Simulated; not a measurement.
# The cost of calculations on Ir6

Ir6 has 6 atoms, and is taken here with a charge of −1 and with spin multiplicity 2. A run at the PBE0-D4/def2-TZVPD level (258 basis functions) finished in 2.5 min, on 4 threads of an Intel Xeon Platinum 8488C (Sapphire Rapids), building on an earlier run. Every run below took under five minutes.

Neighbour distances: Ir–Ir 2.37 to 2.62 Å. Single points, computed with an electronic-structure code. Settings: def2-TZVPD (258 functions); unrestricted; no search from other starts; core potential; started from an earlier run. Each one ran with 4 threads of an Intel Xeon Platinum 8488C (Sapphire Rapids).
- PBE-D4 (also forces): 48 s; energy −626.54799 hartree
- r²SCAN-D4: 77 s; energy −626.48419 hartree
- LC-ωPBE: 85 s; energy −626.04341 hartree
- PBE0-D4: 2.5 min; energy −626.07259 hartree

No ratio to PBE-D4 is drawn for r²SCAN-D4, LC-ωPBE or PBE0-D4, since the runs differ in settings. ⟨S²⟩ of the unrestricted determinant reaches 4.47, against 0.75 for a pure spin state.

The PBE0-D4 run was launched with `dft run in.yaml --threads 4 --pin off --events-out ev --progress --plain --max-ram 4787MiB`.

Times are wall-clock times, each measured once on a shared host, where other jobs can slow it. The program was a development build of December 2026, and later builds may differ in speed. Results belong to these settings; their convergence is not shown here.
